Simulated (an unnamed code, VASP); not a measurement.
# Timings for CaSiH6: r²SCAN

The system is a crystal of composition CaSiH6. A relaxation of cell and atoms at the r²SCAN+rVV10 level (8 atoms, 8×8×4 k mesh) finished in 25 min in VASP, with 1 MPI rank on a virtual AMD Turin.

Starting cell: 8 atoms, space group P4/mmm, edges of 3.237, 3.237 and 5.310 Å, angles of 90°, 6.95 Å³ per atom. Relaxation of cell and atoms, run with VASP 6.6.1. Settings: plane waves to 600 eV with PAW (Ca_sv, H, Si); an 8×8×4 k mesh; no spin polarisation. r²SCAN+rVV10 took 25 min with 1 MPI rank on a virtual AMD Turin. Result: relaxed volume 7.10 Å³/atom, no gap.

The time of r²SCAN+rVV10 includes a first step with PBE, which took 67 s. A busy host probably lengthened the run of r²SCAN+rVV10.

Starting cell: 8 atoms, space group P1, edges of 3.220, 3.211 and 5.336 Å, angles of 90°, 90.8° and 89.7°, 6.90 Å³ per atom. Relaxation of cell and atoms, run with the unnamed code. Settings: plane waves to 420 eV with PAW; a 6×6×4 k mesh; no spin polarisation; PBEsol. Result: relaxed volume 9.17 Å³/atom, gap 2.00 eV.

Each step of the r²SCAN+rVV10 run was launched with `mpirun -np 1 vasp_std > vasp.out`.

Times are wall-clock times, each measured once on a host shared with other jobs, which makes it rough. The unnamed code was a development build of December 2026. Gaps are read on the k mesh, which can miss the band edges. Results belong to these settings; their convergence is not shown here.
